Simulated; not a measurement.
# Timings for AlBH2S: PBE, CCSD(T) and more

AlBH2S has 5 atoms, and is taken here as neutral and with spin multiplicity 1. A run at the CCSD(T)/def2-TZVPP level (143 basis functions) took 11 s, on 2 threads of an Arm Neoverse V1.

Neighbour distances: B–S 1.63 Å, Al–B 2.18 Å, Al–H 1.62 Å, B–H 1.23 Å. Single points, computed with an electronic-structure code. Settings: def2-TZVPP (143 functions). Each one ran with 2 threads of an Arm Neoverse V1.

| Method | Energy (hartree) | Correlation energy (hartree) | HOMO–LUMO gap (eV) | Wall time | Notes |
| --- | --- | --- | --- | --- | --- |
| PBE-D4 | −666.31356 | – | – | 1.4 s |  |
| r²SCAN-D4 | −666.58225 | – | – | 3.0 s |  |
| B3LYP-D4 | −666.70863 | – | – | 1.9 s |  |
| PBE0-D4 | −666.36406 | – | 3.30 | 1.8 s |  |
| ωB97M-V | −666.59560 | – | – | 6.5 s |  |
| CCSD(T) | −665.66960 | −0.40859 | – | 11 s | 11 frozen orbitals |

At the same numerical settings on the same kind of machine, r²SCAN-D4 took about 2.1 times as long as PBE-D4, ωB97M-V about 4.5 times and CCSD(T) about 7.2 times.

The CCSD(T) run was launched with `dft run in.yaml --threads 2 --pin off --events-out ev --progress --plain --max-ram 4352MiB`.

Each time is the wall time of a single run on a shared host, where other jobs can slow it. The times of the program are those of a development build of December 2026. Unless noted, its times include a search for a lower state from other starts. Results belong to these settings; their convergence is not shown here.
